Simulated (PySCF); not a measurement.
# Timings for C7H11Cl: LDA, PBE0 and more

C7H11Cl (SMILES C#CC(Cl)C(C)(C)C) has 19 atoms, and is taken here as neutral and with spin multiplicity 1. An NMR calculation at the PBE0/pcSseg-1 level (198 basis functions) needed 25 s in PySCF, on 1 thread of an Intel Xeon 6975P-C (Granite Rapids). Every run below took under a minute.

Neighbour distances: C–Cl 1.81 Å, C–C 1.20 to 1.54 Å, C–H 1.05 to 1.09 Å. NMR calculations, computed with PySCF 2.14.0 (with in-house routines). Settings: density fitting. Each one ran with 1 thread of an Intel Xeon 6975P-C (Granite Rapids).

| Method | Basis | Mean C shielding (ppm) | Mean H shielding (ppm) | HOMO–LUMO gap (eV) | Wall time | Notes |
| --- | --- | --- | --- | --- | --- | --- |
| LDA | pcseg-1 (171 functions) | 140.1 | 29.76 | 5.43 | 21 s |  |
| OPBE | pcSseg-1 (198 functions) | 138.1 | 30.11 | 5.62 | 33 s |  |
| PBE0 | pcSseg-1 (198 functions) | 135.5 | 30.06 | 7.88 | 25 s | continuum solvent, acetonitrile |

No ratio to LDA/pcseg-1 is drawn for PBE0/pcSseg-1, since the runs differ in settings.

Each time is the wall time of a single run on a host shared with other jobs, which makes it rough. Results belong to these settings; their convergence is not shown here.
